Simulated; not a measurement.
# The cost of calculations on MgB2NH2Cl

MgB2NH2Cl has 7 atoms, and is taken here as neutral and with spin multiplicity 1. A run at the r²SCAN-D4/def2-SVP level (88 basis functions) finished in 8.7 s, on 1 thread of an AMD EPYC (Zen 3).

Neighbour distances include: Mg–Cl 2.35 Å, B–Cl 1.75 Å, Mg–N 1.93 Å, Mg–B 2.46 Å. Single points, computed with an electronic-structure code. Each run used 1 thread of an AMD EPYC (Zen 3).

| Method | Basis | Energy (hartree) | Wall time | Notes |
| --- | --- | --- | --- | --- |
| r²SCAN-D4 | def2-SVP (88 functions) | −765.56442 | 8.7 s | no search from other starts |
| HF | STO-3G (35 functions) | −755.43114 | 1.2 s |  |

No ratio is drawn from the two times, since the runs differ in settings. A busy host probably lengthened the run of r²SCAN-D4/def2-SVP.

The r²SCAN-D4/def2-SVP run was launched with `dft run input.yaml --threads 1 --pin off --max-ram 2610MiB --events-out events.jsonl --progress --plain --runs-dir runs`.

Times are wall-clock times, each measured once on a shared host, where other jobs can slow it. The times of the program are those of a development build of December 2026. Unless noted, its times include a search for a lower state from other starts. Results belong to these settings; their convergence is not shown here.
